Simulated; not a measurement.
# CH3ClF2Si at 8 levels of theory: results, times and hardware

CH3ClF2Si (SMILES F[SiH2]C(F)Cl) has 8 atoms, and is taken here as neutral and with spin multiplicity 1. A run at the CCSD(T)/def2-TZVPP level (219 basis functions) needed 94 s, on 4 threads of an Arm Neoverse V1.

Neighbour distances include: Si–F 1.59 Å, C–Cl 1.78 Å, Si–C 1.90 Å, C–F 1.37 Å. Single points, computed with an electronic-structure code. Hardware for each run: 4 threads of an Arm Neoverse V1.

| Method | Basis | Energy (hartree) | Correlation energy (hartree) | HOMO–LUMO gap (eV) | Dipole (D) | Wall time | Notes |
| --- | --- | --- | --- | --- | --- | --- | --- |
| PBE-D4 | def2-TZVPP (219 functions) | −988.89439 | – | 5.72 | 1.16 | 1.9 s | also forces |
| r²SCAN-D4 | def2-TZVPP (219 functions) | −989.30858 | – | 6.40 | 1.27 | 4.2 s | also forces |
| PBE0-D4 | def2-TZVPP (219 functions) | −988.96169 | – | 8.07 | – | 2.5 s |  |
| ωB97M-V | def2-TZVPP (219 functions) | −989.35952 | – | 12.13 | 1.26 | 8.5 s | also forces |
| ωB97X-V | def2-TZVPP (219 functions) | −989.27742 | – | 12.59 | – | 6.5 s |  |
| B2PLYP | def2-TZVPP (219 functions) | −989.07917 | – | – | – | 4.0 s | 13 frozen orbitals |
| MP2 | def2-QZVPP (401 functions) | −988.20125 | −1.06288 | – | – | 14 s | 13 frozen orbitals |
| CCSD(T) | def2-TZVPP (219 functions) | −988.15142 | −1.04608 | – | – | 94 s | 13 frozen orbitals |

At the same numerical settings on the same kind of machine, r²SCAN-D4/def2-TZVPP took about 2.2 times as long as PBE-D4/def2-TZVPP, and ωB97M-V/def2-TZVPP about 4.5 times. No ratio to PBE-D4/def2-TZVPP is drawn for the other higher levels, since the runs differ in settings.

The CCSD(T)/def2-TZVPP run was launched with `dft run in.yaml --threads 4 --pin off --events-out ev --progress --plain --max-ram 10444MiB`.

Times are wall-clock times, each measured once on a host shared with other jobs, which makes it rough. The times of the program are those of a development build of December 2026. Unless noted, its times include a search for a lower state from other starts. The results hold for the settings shown, and need not be converged.
